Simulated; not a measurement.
# C2H6GeSi at 8 levels of theory: results, times and hardware

C2H6GeSi (SMILES C=[C]1[SiH2][GeH2]1) has 10 atoms, and is taken here as neutral and with spin multiplicity 1. A run at the CCSD(T)/def2-TZVPP level (236 basis functions) took 1.8 min, on 4 threads of an Arm Neoverse V1. Every run below took under five minutes.

Neighbour distances include: Ge–Si 2.33 Å, Ge–C 1.97 Å, Si–C 1.86 Å, C–C 1.32 Å. Single points, run with an electronic-structure code. Each one ran with 4 threads of an Arm Neoverse V1.

| Method | Basis | Energy (hartree) | Correlation energy (hartree) | HOMO–LUMO gap (eV) | Dipole (D) | Wall time | Notes |
| --- | --- | --- | --- | --- | --- | --- | --- |
| PBE-D4 | def2-TZVPP (236 functions) | −2445.70607 | – | 3.62 | 0.52 | 2.4 s | also forces |
| r²SCAN-D4 | def2-TZVPP (236 functions) | −2446.19046 | – | 3.99 | 0.56 | 4.7 s | also forces |
| B3LYP-D4 | def2-TZVPP (236 functions) | −2446.35930 | – | 5.20 | 0.46 | 4.4 s | also forces |
| PBE0-D4 | def2-TZVPP (236 functions) | −2445.79667 | – | 5.55 | – | 3.0 s |  |
| ωB97X-V | def2-TZVPP (236 functions) | −2446.01076 | – | 9.90 | – | 8.0 s |  |
| B2PLYP | def2-TZVPP (236 functions) | −2445.70594 | – | – | – | 4.9 s | 16 frozen orbitals |
| MP2 | def2-QZVPP (453 functions) | −2444.52542 | −0.99208 | – | – | 24 s | 16 frozen orbitals |
| CCSD(T) | def2-TZVPP (236 functions) | −2444.25031 | −0.77085 | – | – | 1.8 min | 16 frozen orbitals |

At the same numerical settings on the same kind of machine, r²SCAN-D4/def2-TZVPP took about 2.0 times as long as PBE-D4/def2-TZVPP, and B3LYP-D4/def2-TZVPP about 1.9 times. No ratio to PBE-D4/def2-TZVPP is drawn for the other higher levels, since the runs differ in settings.

The CCSD(T)/def2-TZVPP run was launched with `dft run in.yaml --threads 4 --pin off --events-out ev --progress --plain --max-ram 10444MiB`.

Times are wall-clock times, each measured once on a host shared with other jobs, which makes it rough. The times of the program are those of a development build of December 2026. Unless noted, its times include a search for a lower state from other starts. Results belong to these settings; their convergence is not shown here.
